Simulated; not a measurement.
# How long does CCSD(T) take for CH3AlCl2?

CH3AlCl2 has 7 atoms, and is taken here with a charge of +1 and with spin multiplicity 2. A run at the CCSD(T)/def2-TZVPP level (199 basis functions) took 2.1 min, on 4 threads of an Arm Neoverse V2. Every run below took under five minutes.

Neighbour distances: Al–Cl 2.09 Å, Al–C 1.93 Å, C–H 1.09 Å. Single points, computed with an electronic-structure code. Settings: unrestricted. Each one ran with 4 threads of an Arm Neoverse V2.

| Method | Basis | Energy (hartree) | Correlation energy (hartree) | Wall time | Notes |
| --- | --- | --- | --- | --- | --- |
| PBE-D4 | def2-TZVPP (199 functions) | −1201.99560 | – | 12 s |  |
| r²SCAN-D4 | def2-TZVPP (199 functions) | −1202.44843 | – | 17 s |  |
| HF | def2-TZVPD (199 functions) | −1200.36158 | – | 10 s | also forces |
| B3LYP-D4 | def2-TZVPP (199 functions) | −1202.61457 | – | 12 s |  |
| PBE0-D4 | def2-TZVPP (199 functions) | −1202.08645 | – | 11 s |  |
| ωB97M-V | def2-TZVPP (199 functions) | −1202.45471 | – | 38 s |  |
| B2PLYP | def2-TZVPP (199 functions) | −1202.13108 | – | 13 s | 16 frozen orbitals |
| MP2 | def2-QZVPP (357 functions) | −1201.04093 | −0.64374 | 56 s | 16 frozen orbitals |
| CCSD(T) | def2-TZVPP (199 functions) | −1201.03546 | −0.67312 | 2.1 min | 16 frozen orbitals |

No ratio to PBE-D4/def2-TZVPP is drawn for the higher levels, because of different settings or searches for a lower state.

The CCSD(T)/def2-TZVPP run was launched with `dft run in.yaml --threads 4 --pin off --events-out ev --progress --plain --max-ram 10444MiB`.

Each time is the wall time of a single run on a host shared with other jobs, which makes it rough. The program was a development build of December 2026, and later builds may differ in speed. Unless noted, its times include a search for a lower state from other starts. Results belong to these settings; their convergence is not shown here.
